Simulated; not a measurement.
# Timings for ZrN2H6OCl2: B3LYP and PBE0

ZrN2H6OCl2 has 12 atoms, and is taken here as neutral and with spin multiplicity 1. A geometry optimisation at the PBE0/def2-SVP level (139 basis functions) needed 2.4 min, on 4 threads of an Arm Neoverse N1. Every run below took under five minutes.

Neighbour distances at the start include: Zr–Cl 2.36 to 2.37 Å, Zr–O 2.02 Å, Zr–N 2.00 Å, O–H 0.96 Å. No bond of normal length joins ZrNH3OCl2 and NH3, which come within 2.21 Å. Geometry optimisation, computed with an electronic-structure code. Settings: def2-SVP (139 functions); core potential. PBE0 took 2.4 min on 4 threads of an Arm Neoverse N1. Result: energy −1155.13796 hartree, dipole 6.50 D.

Neighbour distances at the start include: Zr–Cl 2.38 Å, Zr–O 2.01 Å, Zr–N 2.01 Å, O–H 0.96 Å. No bond of normal length joins ZrNH3OCl2 and NH3, which come within 2.21 Å. Geometry optimisation, computed with an electronic-structure code. Settings: def2-SVP (139 functions); core potential. B3LYP took 74 s on 4 threads of an Arm Neoverse V2. Result: energy −1155.70624 hartree, dipole 4.51 D.

The PBE0 run was launched with `dft run input.yaml --threads 4 --pin off --max-ram 5120MiB --backend cpu --events-out ev --progress --plain --runs-dir out`.

Times are wall-clock times, each measured once on a shared host, where other jobs can slow it. The times of the program are those of a development build of December 2026. Unless noted, its times include a search for a lower state from other starts. The results hold for the settings shown, and need not be converged.
